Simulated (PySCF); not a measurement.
# Timings for CeB2H8: BP86 and B3LYP

CeB2H8 has 11 atoms, and is taken here as neutral and with spin multiplicity 1. A run at the B3LYP level (99 basis functions) took 5.2 s in PySCF, on 2 threads of an Arm Neoverse V1, building on an earlier run.

Neighbour distances: Ce–B 2.71 Å, Ce–H 2.52 Å, B–H 1.21 to 1.26 Å. Single points with forces, run with PySCF 2.14.0. Settings: Ce lcecp-0-SVP with ECP48, B def2-SVP, H def2-SVP (99 functions); density fitting; 2 f electrons in the core, outside the multiplicity; started from an earlier run. Each one ran with 2 threads of an Arm Neoverse V1.
- BP86: 5.9 s; energy −81.21039 hartree, HOMO–LUMO gap 4.37 eV, dipole 0.19 D
- B3LYP: 5.2 s; energy −81.19034 hartree, HOMO–LUMO gap 5.65 eV, dipole 0.20 D

No cost ratio is given, because of a start from an earlier run.

The B3LYP run was launched with `OMP_NUM_THREADS=2 python run.py`.

Each time is the wall time of a single run on a host shared with other jobs, which makes it rough. Results belong to these settings; their convergence is not shown here.
